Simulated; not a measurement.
# C3HAl: results and run times by method

C3HAl (SMILES [C]1=[C]2[CH+][Al]12) has 5 atoms, and is taken here with a charge of +1 and with spin multiplicity 2. A run at the r²SCAN-D4/def2-SVP level (65 basis functions) took 8.1 s, on 1 thread of an AMD EPYC (Zen 3). Every run below took under ten seconds.

Neighbour distances: Al–C 2.08 to 2.38 Å, C–C 1.28 to 1.33 Å, C–H 1.09 Å. Single points, computed with an electronic-structure code. Settings: unrestricted. Each run used 1 thread of an AMD EPYC (Zen 3).

| Method | Basis | Energy (hartree) | Wall time | Notes |
| --- | --- | --- | --- | --- |
| r²SCAN-D4 | def2-SVP (65 functions) | −356.56628 | 8.1 s | no search from other starts |
| HF | STO-3G (25 functions) | −351.38641 | 4.2 s |  |

No cost ratio is given, since the runs differ in settings. ⟨S²⟩ of the unrestricted determinant reaches 2.27, against 0.75 for a pure spin state.

The r²SCAN-D4/def2-SVP run was launched with `dft run input.yaml --threads 1 --pin off --max-ram 2610MiB --events-out events.jsonl --progress --plain --runs-dir runs`.

Times are wall-clock times, each measured once on a shared host, where other jobs can slow it. The program was a development build of December 2026, and later builds may differ in speed. Unless noted, its times include a search for a lower state from other starts. The results hold for the settings shown, and need not be converged.
